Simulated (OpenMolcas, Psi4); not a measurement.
# C2H6AlN: results and run times by method

C2H6AlN (SMILES CC#[N+][AlH3-]) has 10 atoms, and is taken here as neutral and with spin multiplicity 3, which need not be its ground state. A run at the MP3/6-31G* level (72 basis functions) took 15 s in Psi4, on 1 thread of an Intel Xeon Platinum 8259CL (Cascade Lake).

Neighbour distances include: Al–N 2.02 Å, C–N 1.14 Å, C–C 1.44 Å, Al–H 1.60 Å. Single points, run with Psi4 1.11. Settings: 6-31G* (72 functions); unrestricted.

| Method | Energy (hartree) | Correlation energy (hartree) | Dipole (D) | Wall time | Hardware | Notes |
| --- | --- | --- | --- | --- | --- | --- |
| r²SCAN | −376.63403 | – | 1.94 | 87 s | 1 thread, Intel Xeon 6975P-C (Granite Rapids) |  |
| HF | −375.31193 | – | 2.96 | 7.8 s | 1 thread, Intel Xeon Platinum 8259CL (Cascade Lake) | also forces |
| B3LYP | −376.76873 | – | 1.92 | 50 s | 1 thread, Intel Xeon 6975P-C (Granite Rapids) |  |
| HSE06 | −376.48529 | – | 2.03 | 92 s | 1 thread, Intel Xeon 6975P-C (Granite Rapids) | also forces |
| PBE0 | −376.45727 | – | 2.01 | 56 s | 1 thread, Intel Xeon 6975P-C (Granite Rapids) | also forces |
| DSD-PBEP86 | −376.11186 | – | – | 86 s | 1 thread, Intel Xeon Platinum 8259CL (Cascade Lake) | 8 frozen orbitals; density fitting for correlation |
| MP2 | −375.76007 | −0.44814 | – | 7.2 s | 1 thread, Intel Xeon Platinum 8259CL (Cascade Lake) | 8 frozen orbitals |
| MP3 | −375.78978 | −0.47785 | – | 15 s | 1 thread, Intel Xeon Platinum 8259CL (Cascade Lake) | 8 frozen orbitals |

No ratio to r²SCAN is drawn for the higher levels, since the runs differ in hardware or settings.

The geometry is the same as above. Single points, computed with OpenMolcas 26.06. Settings: 6-31G* (72 functions); unrestricted. Each one ran with 1 thread of an Arm Neoverse V1.

| Method | Energy (hartree) | Dipole (D) |
| --- | --- | --- |
| revPBE | −376.65702 | 4.19 |
| r²SCAN | −376.63409 | 1.95 |
| B3LYP | −376.76876 | 1.92 |

The MP3 run was launched with `psi4 --qcschema c2h6aln.json -n 1 --memory 1600MB`.

Times are wall-clock times, each measured once on a host shared with other jobs, which makes it rough. The results hold for the settings shown, and need not be converged.
